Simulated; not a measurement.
C3H6OS: results and run times by method

C3H6OS (SMILES SC1COC1) has 11 atoms, and is taken here as neutral and with spin multiplicity 1. A run at the CCSD(T)/def2-TZVPP level (250 basis functions) took 1.8 min, on 4 threads of an Arm Neoverse V2. Every run below took under five minutes.

Neighbour distances include: C–S 1.80 Å, C–O 1.43 Å, C–C 1.53 Å, S–H 1.34 Å. Single points, run with an electronic-structure code. Hardware for each run: 4 threads of an Arm Neoverse V2.

Method      Basis                       Energy (hartree)  Correlation energy (hartree)  HOMO–LUMO gap (eV)  Dipole (D)  Wall time  Notes
LDA         def2-TZVPP (250 functions)  −588.37901        –                             5.06                –           1.1 s
BLYP-D4     def2-TZVPP (250 functions)  −591.32431        –                             5.05                –           1.6 s
B97M-V      def2-TZVPP (250 functions)  −591.26264        –                             5.68                –           7.0 s
r²SCAN-D4   def2-TZVPP (250 functions)  −591.24838        –                             5.75                1.71        3.9 s      also forces
HSE06-D4    def2-TZVPP (250 functions)  −591.01358        –                             6.53                –           2.3 s
PBE0-D4     def2-TZVPP (250 functions)  −591.03187        –                             7.32                –           2.2 s
r²SCANh-D4  def2-TZVPP (250 functions)  −591.23757        –                             6.55                –           3.8 s
PBE-QIDH    def2-TZVPP (250 functions)  −590.91061        –                             –                   –           4.2 s      9 frozen orbitals
MP2         def2-QZVPP (478 functions)  −590.52716        −0.98004                      –                   –           17 s       9 frozen orbitals
RPA@PBE     def2-TZVPP (250 functions)  −590.96007        −1.48879                      –                   –           4.0 s      9 frozen orbitals
CCSD(T)     def2-TZVPP (250 functions)  −590.52498        −0.99797                      –                   –           1.8 min    9 frozen orbitals

At the same numerical settings on the same kind of machine, PBE-QIDH/def2-TZVPP took about 4.0 times as long as LDA/def2-TZVPP, RPA@PBE/def2-TZVPP about 3.8 times and CCSD(T)/def2-TZVPP about 100 times. No ratio to LDA/def2-TZVPP is drawn for r²SCAN-D4/def2-TZVPP or MP2/def2-QZVPP, since the runs differ in settings.

Times are wall-clock times, each measured once on a shared host, where other jobs can slow it. The program was a development build of December 2026, and later builds may differ in speed. Unless noted, its times include a search for a lower state from other starts. The results hold for the settings shown, and need not be converged.
